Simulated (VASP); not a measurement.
# Timings for HoO: PBE, r²SCAN and more

The system is a crystal of composition HoO. A run at the r²SCAN+U level (2 atoms, 7×7×7 k mesh) needed 2.8 min in VASP, with 1 MPI rank on an Intel Xeon Platinum 8488C (Sapphire Rapids). Every run below took under five minutes.

Cell: 2 atoms, space group Fm-3m, edges of 3.276 Å, angles of 60°, 12.43 Å³ per atom. Single points with fields on a grid, computed with VASP 6.6.1. Settings: a 7×7×7 k mesh.

| Method | Basis | Gap (eV) | Pressure (GPa) | Net moment (μB) | Wall time | Hardware | Notes |
| --- | --- | --- | --- | --- | --- | --- | --- |
| LDA+U | PAW (Ho, O), 600 eV | none | 5.7 | – | 16 s | 1 MPI rank, Intel Xeon Platinum 8488C (Sapphire Rapids) | U = 1 eV on Ho; no spin polarisation |
| PBE | PAW (Ho, O), 520 eV | none | 22.7 | 3.42 | 2.0 min | 1 MPI rank, Intel Xeon Platinum 8175M (Skylake) | spin-polarised; also populations |
| r²SCAN+U | PAW (Ho, O), 800 eV | – | 23.5 | 3.00 | 2.8 min | 1 MPI rank, Intel Xeon Platinum 8488C (Sapphire Rapids) | U = 3 eV on Ho; spin-polarised; total moment held; also populations |

No ratio to PBE is drawn for r²SCAN+U, since the runs differ in hardware and settings. The time of r²SCAN+U includes a first step with PBE, which took 44 s.

Each step of the r²SCAN+U run was launched with `mpirun -np 1 vasp_std > vasp.out`.

Each time is the wall time of a single run on a host shared with other jobs, which makes it rough. Some runs may not have reached the lowest state. Results belong to these settings; their convergence is not shown here.
